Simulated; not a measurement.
# How long does r²SCAN take for C2H7NaSi?

C2H7NaSi has 11 atoms, and is taken here as neutral and with spin multiplicity 1. A run at the r²SCAN-D4/def2-SVP level (96 basis functions) took 5.4 s, on 1 thread of an Arm Neoverse V2. Every run below took under ten seconds.

Neighbour distances include: Na–Si 2.84 Å, Si–C 1.91 Å, Na–C 2.87 Å, C–C 1.52 Å. Single points, run with an electronic-structure code. Each run used 1 thread of an Arm Neoverse V2.

| Method | Basis | Energy (hartree) | Wall time | Notes |
| --- | --- | --- | --- | --- |
| r²SCAN-D4 | def2-SVP (96 functions) | −531.75653 | 5.4 s | no search from other starts |
| HF | STO-3G (35 functions) | −524.16823 | 0.20 s |  |

No cost ratio is given, since the runs differ in settings.

The r²SCAN-D4/def2-SVP run was launched with `dft run input.yaml --threads 1 --pin off --max-ram 2610MiB --events-out events.jsonl --progress --plain --runs-dir runs`.

Times are wall-clock times, each measured once on a host shared with other jobs, which makes it rough. The times of the program are those of a development build of December 2026. Unless noted, its times include a search for a lower state from other starts. The results hold for the settings shown, and need not be converged.
